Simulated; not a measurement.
# Cu3: results and run times by method

Cu3 has 3 atoms, and is taken here with a charge of +1 and with spin multiplicity 5, which need not be its ground state. A run at the RPA@PBE/def2-TZVP level (135 basis functions) took 5.5 s, on 4 threads of an Arm Neoverse V1, building on an earlier run.

Neighbour distances: Cu–Cu 2.49 to 3.05 Å. Single points, computed with an electronic-structure code. Settings: def2-TZVP (135 functions); unrestricted; no search from other starts; started from an earlier run. Hardware for each run: 4 threads of an Arm Neoverse V1.

| Method | Energy (hartree) | Correlation energy (hartree) | Wall time | Notes |
| --- | --- | --- | --- | --- |
| PBE-D4 | −4920.44703 | – | 4.1 s |  |
| B97M-V | −4920.14579 | – | 20 s |  |
| r²SCAN-D4 | −4921.12719 | – | 9.5 s |  |
| HF | −4916.51057 | – | 12 s |  |
| CAM-B3LYP-D4 | −4921.44558 | – | 9.0 s |  |
| HSE06-D4 | −4920.41216 | – | 8.0 s |  |
| PBE0-D4 | −4920.41972 | – | 7.5 s |  |
| RPA@PBE | −4917.86650 | −1.62290 | 5.5 s | 27 frozen orbitals |

No ratio to PBE-D4 is drawn for the higher levels, because of a start from an earlier run. ⟨S²⟩ of the unrestricted determinant reaches 6.32, against 6.00 for a pure spin state.

The RPA@PBE run was launched with `dft run in.yaml --threads 4 --pin off --events-out ev --progress --plain --max-ram 3916MiB`.

Each time is the wall time of a single run on a shared host, where other jobs can slow it. The times of the program are those of a development build of December 2026. The results hold for the settings shown, and need not be converged.
